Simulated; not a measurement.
# EuF3: results and run times by method

The system is a crystal of composition EuF3. A run at the r²SCAN+U level (4 atoms, 6×6×6 k mesh) took 7.8 s, on 4 threads of an Arm Neoverse N1. Every run below took under ten seconds.

Cell: 4 atoms, space group Fm-3m, edges of 3.784 Å, angles of 60°, 9.58 Å³ per atom. Single points with forces and stress, run with an electronic-structure code. Settings: spin-polarised.

| Method | Basis | k mesh | Gap (eV) | Pressure (GPa) | Net moment (μB) | Wall time | Hardware | Notes |
| --- | --- | --- | --- | --- | --- | --- | --- | --- |
| PBE | PAW, 420 eV | 9×9×9 | none | 37.0 | 6.00 | 3.7 s | 2 threads, Arm Neoverse V2 |  |
| r²SCAN+U | PAW, 500 eV | 6×6×6 | 1.12 | 31.4 | 6.00 | 7.8 s | 4 threads, Arm Neoverse N1 | U = 1 eV on Eu; also populations and fields on a grid |

No cost ratio is given, since the runs differ in hardware and settings.

The r²SCAN+U run was launched with `dft run input.yaml --threads 4 --pin off --max-ram 6144MiB --backend cpu --events-out ev --progress --plain --runs-dir out`.

Each time is the wall time of a single run on a shared host, where other jobs can slow it. The program was a development build of December 2026, and later builds may differ in speed. With spin, its times can include a search for a lower state. Gaps are read on the k mesh, which can miss the band edges. The results hold for the settings shown, and need not be converged.
